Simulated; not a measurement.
SnSiH2OCl at 2 levels of theory: results, times and hardware

SnSiH2OCl (SMILES O[Si](Cl)=[SnH]) has 6 atoms, and is taken here as neutral and with spin multiplicity 2. A run at the r²SCAN-D4/def2-SVP level (86 basis functions) needed 2.8 s, on 2 threads of an Intel Xeon Platinum 8259CL (Cascade Lake). Every run below took under ten seconds.

Neighbour distances include: Sn–Si 2.48 Å, Si–Cl 2.06 Å, Si–O 1.61 Å, Sn–H 1.78 Å. Single points, run with an electronic-structure code. Settings: unrestricted. Each run used 2 threads of an Intel Xeon Platinum 8259CL (Cascade Lake).

Method     Basis                    Energy (hartree)  Wall time  Notes
r²SCAN-D4  def2-SVP (86 functions)  −1040.16226       2.8 s      no search from other starts; core potential
HF         STO-3G (52 functions)    −6778.47135       4.2 s

No cost ratio is given, since the runs differ in settings.

The r²SCAN-D4/def2-SVP run was launched with:
    dft run input.yaml --threads 2 --pin off --max-ram 4350MiB --events-out events.jsonl --progress --plain --runs-dir runs

Each time is the wall time of a single run on a host shared with other jobs, which makes it rough. The times of the program are those of a development build of December 2026. Unless noted, its times include a search for a lower state from other starts. Results belong to these settings; their convergence is not shown here.
